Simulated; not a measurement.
# CsAsF6: results and run times by method

The system is a periodic cell of composition CsAsF6. A relaxation of cell and atoms at the r²SCAN+rVV10 level (8 atoms, 6×6×4 k mesh) needed 4.0 min, on 4 threads of an Intel Xeon at 2.5 GHz (Skylake/Cascade Lake). Every run below took under five minutes.

Starting cell: 8 atoms, edges of 5.717, 5.697 and 6.107 Å, angles of 62.2°, 89.9° and 60.2°, 18.20 Å³ per atom. Relaxation of cell and atoms, run with an electronic-structure code. Settings: plane waves to 500 eV with PAW; a 6×6×4 k mesh; no spin polarisation. r²SCAN+rVV10 took 4.0 min on 4 threads of an Intel Xeon at 2.5 GHz (Skylake/Cascade Lake). Result: relaxed volume 16.78 Å³/atom, gap 6.64 eV.

Starting cell: 8 atoms, space group P1, edges of 5.725, 5.587 and 6.033 Å, angles of 62.9°, 90.2° and 60°, 17.74 Å³ per atom. Relaxation of cell and atoms, run with an electronic-structure code. Settings: plane waves to 420 eV with PAW; a 4×4×4 k mesh; no spin polarisation. PBEsol took 1.9 min on 4 threads of an Intel Xeon at 2.5 GHz (Skylake/Cascade Lake). Result: relaxed volume 18.19 Å³/atom, gap 5.58 eV.

The r²SCAN+rVV10 run was launched with `dft run input.yaml --threads 4 --pin off --max-ram 4608MiB --backend cpu --events-out ev --progress --plain --runs-dir out`.

Times are wall-clock times, each measured once on a shared host, where other jobs can slow it. The times of the program are those of a development build of December 2026. Gaps are read on the k mesh, which can miss the band edges. Results belong to these settings; their convergence is not shown here.
